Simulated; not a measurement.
# NiSeS at 2 levels of theory: results, times and hardware

The system is a periodic cell of composition NiSeS. A run at the r²SCAN level (12 atoms, 4×4×4 k mesh) needed 5.7 min, on 4 threads of an Intel Xeon at 2.5 GHz (Skylake/Cascade Lake).

Cell: 12 atoms, space group P1, edges of 5.825 Å, angles of 90°, 16.47 Å³ per atom. Single points with forces and stress, run with an electronic-structure code. Settings: a 4×4×4 k mesh. Each one ran with 4 threads of an Intel Xeon at 2.5 GHz (Skylake/Cascade Lake).

| Method | Basis | Gap (eV) | Pressure (GPa) | Largest force (eV/Å) | Net moment (μB) | Wall time | Notes |
| --- | --- | --- | --- | --- | --- | --- | --- |
| PBE | PAW, 420 eV | none | 3.3 | 4.788 | – | 27 s | no spin polarisation |
| r²SCAN | PAW, 500 eV | none | 6.2 | 4.531 | 7.54 | 5.7 min | spin-polarised; also populations |

No cost ratio is given, since the runs differ in settings. The forces show that the atoms are well away from equilibrium.

The r²SCAN run was launched with `dft run input.yaml --threads 4 --pin off --max-ram 10240MiB --backend cpu --events-out ev --progress --plain --runs-dir out`.

Times are wall-clock times, each measured once on a host shared with other jobs, which makes it rough. The times of the program are those of a development build of December 2026. Some runs may not have reached the lowest state. Results belong to these settings; their convergence is not shown here.
